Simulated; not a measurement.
# Timings for SnSi2H2: HF and r²SCAN

SnSi2H2 (SMILES [SiH]=[Si]=[SnH+]) has 5 atoms, and is taken here with a charge of +1 and with spin multiplicity 2. A run at the r²SCAN-D4/def2-SVP level (72 basis functions) finished in 14 s, on 1 thread of an Intel Xeon at 2.5 GHz (Skylake/Cascade Lake). Every run below took under a minute.

Neighbour distances: Sn–Si 2.66 Å, Si–Si 2.22 Å, Sn–H 1.87 Å, Si–H 1.49 Å. Single points, computed with an electronic-structure code. Settings: unrestricted. Hardware for each run: 1 thread of an Intel Xeon at 2.5 GHz (Skylake/Cascade Lake).
- r²SCAN-D4 (def2-SVP, 72 functions; no search from other starts; core potential): 14 s; energy −793.93302 hartree
- HF (STO-3G, 47 functions): 33 s; energy −6535.34405 hartree

No cost ratio is given, since the runs differ in settings. ⟨S²⟩ of the unrestricted determinant reaches 1.72, against 0.75 for a pure spin state.

The r²SCAN-D4/def2-SVP run was launched with `dft run input.yaml --threads 1 --pin off --max-ram 2610MiB --events-out events.jsonl --progress --plain --runs-dir runs`.

Times are wall-clock times, each measured once on a shared host, where other jobs can slow it. The times of the program are those of a development build of December 2026. Unless noted, its times include a search for a lower state from other starts. The results hold for the settings shown, and need not be converged.
